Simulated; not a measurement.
Si3H2ClF at 3 levels of theory: results, times and hardware

Si3H2ClF (SMILES F[SiH+][Si]=[SiH]Cl) has 7 atoms, and is taken here with a charge of +1 and with spin multiplicity 2. A run at the CCSD(T)/def2-SVP level (96 basis functions) finished in 18 s, on 2 threads of an Intel Xeon Platinum 8259CL (Cascade Lake). Every run below took under a minute.

Neighbour distances: Si–Cl 2.02 Å, Si–Si 2.28 to 2.29 Å, Si–F 1.60 Å, Si–H 1.49 Å. Single points, computed with an electronic-structure code. Settings: unrestricted. Each run used 2 threads of an Intel Xeon Platinum 8259CL (Cascade Lake).

Method   Basis                       Energy (hartree)  Correlation energy (hartree)  Wall time  Notes
MP2      def2-TZVPP (227 functions)  −1427.48633       −0.73068                      19 s       21 frozen orbitals
CCSD(T)  def2-SVP (96 functions)     −1426.77442       −0.62935                      18 s       21 frozen orbitals

No cost ratio is given, since the runs differ in settings.

Another geometry was used too. Neighbour distances: Si–Cl 2.00 Å, Si–Si 2.29 to 2.31 Å, Si–F 1.60 Å, Si–H 1.46 to 1.47 Å. Single point, run with an electronic-structure code. Settings: def2-SVP (96 functions); unrestricted; no search from other starts. r²SCAN-D4 took 3.6 s on 2 threads of an Intel Xeon Platinum 8259CL (Cascade Lake). Result: energy −1428.79070 hartree.

The CCSD(T)/def2-SVP run was launched with:
    dft run input.yaml --threads 2 --pin off --max-ram 4350MiB --events-out events.jsonl --progress --plain --runs-dir runs

Times are wall-clock times, each measured once on a host shared with other jobs, which makes it rough. The times of the program are those of a development build of December 2026. Unless noted, its times include a search for a lower state from other starts. Results belong to these settings; their convergence is not shown here.
